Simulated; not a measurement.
# CH8AlNS at 2 levels of theory: results, times and hardware

CH8AlNS has 12 atoms, and is taken here as neutral and with spin multiplicity 1. A run at the PBE0-D4/def2-SVP level (104 basis functions) needed 3.6 s, on 4 threads of an Intel Xeon 6975P-C (Granite Rapids).

Neighbour distances at the start include: Al–S 2.25 Å, Al–N 1.79 Å, Al–C 1.96 Å, S–H 1.36 Å. No bond of normal length joins CH6AlNS and H2, which come within 2.55 Å. Geometry optimisation, computed with an electronic-structure code. Settings: def2-SVP (104 functions). BLYP took 39 s on 2 threads of an Arm Neoverse V2. Result: energy −738.01371 hartree, dipole 1.91 D.

Another geometry was used too. Neighbour distances include: Al–S 2.34 Å, Al–N 1.78 Å, Al–C 1.95 Å, S–H 1.35 Å. The geometry need not be a minimum. Single point with forces, computed with an electronic-structure code. Settings: def2-SVP (104 functions); no search from other starts. PBE0-D4 took 3.6 s on 4 threads of an Intel Xeon 6975P-C (Granite Rapids). Result: energy −737.67338 hartree.

The PBE0-D4 run was launched with `dft run in.yaml --threads 4 --pin off --events-out ev --progress --plain --max-ram 9574MiB`.

Each time is the wall time of a single run on a host shared with other jobs, which makes it rough. The times of the program are those of a development build of December 2026. Unless noted, its times include a search for a lower state from other starts. The results hold for the settings shown, and need not be converged.
